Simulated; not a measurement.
# The cost of calculations on C2H2AlFMg

C2H2AlFMg (SMILES [F][AlH][C]#[C][MgH]) has 7 atoms, and is taken here as neutral and with spin multiplicity 1. A run at the CCSD(T)/def2-SVP level (88 basis functions) needed 12 s, on 1 thread of an AMD EPYC (Zen 3). Every run below took under a minute.

Neighbour distances include: Al–F 1.66 Å, Al–C 1.89 Å, Mg–C 2.04 Å, C–C 1.24 Å. Single points, run with an electronic-structure code. Each run used 1 thread of an AMD EPYC (Zen 3).
- PBE0 (def2-TZVPD, 210 functions; also forces): 16 s; energy −619.44548 hartree, HOMO–LUMO gap 6.26 eV, dipole 2.24 D
- MP2 (def2-TZVPP, 195 functions; 9 frozen orbitals): 8.1 s; energy −618.80070 hartree, correlation energy −0.81896 hartree
- CCSD(T) (def2-SVP, 88 functions; 9 frozen orbitals): 12 s; energy −618.17677 hartree, correlation energy −0.56931 hartree

No ratio to PBE0/def2-TZVPD is drawn for MP2/def2-TZVPP or CCSD(T)/def2-SVP, since the runs differ in settings.

Another geometry was used too. Neighbour distances include: Al–F 1.65 Å, Al–C 1.93 Å, Mg–C 2.07 Å, C–C 1.22 Å. Single point, computed with an electronic-structure code. Settings: def2-SVP (88 functions); no search from other starts. r²SCAN-D4 took 6.0 s on 1 thread of an AMD EPYC (Zen 3). Result: energy −619.34543 hartree.

The CCSD(T)/def2-SVP run was launched with `dft run input.yaml --threads 1 --pin off --max-ram 2610MiB --events-out events.jsonl --progress --plain --runs-dir runs`.

Times are wall-clock times, each measured once on a shared host, where other jobs can slow it. The times of the program are those of a development build of December 2026. Unless noted, its times include a search for a lower state from other starts. The results hold for the settings shown, and need not be converged.
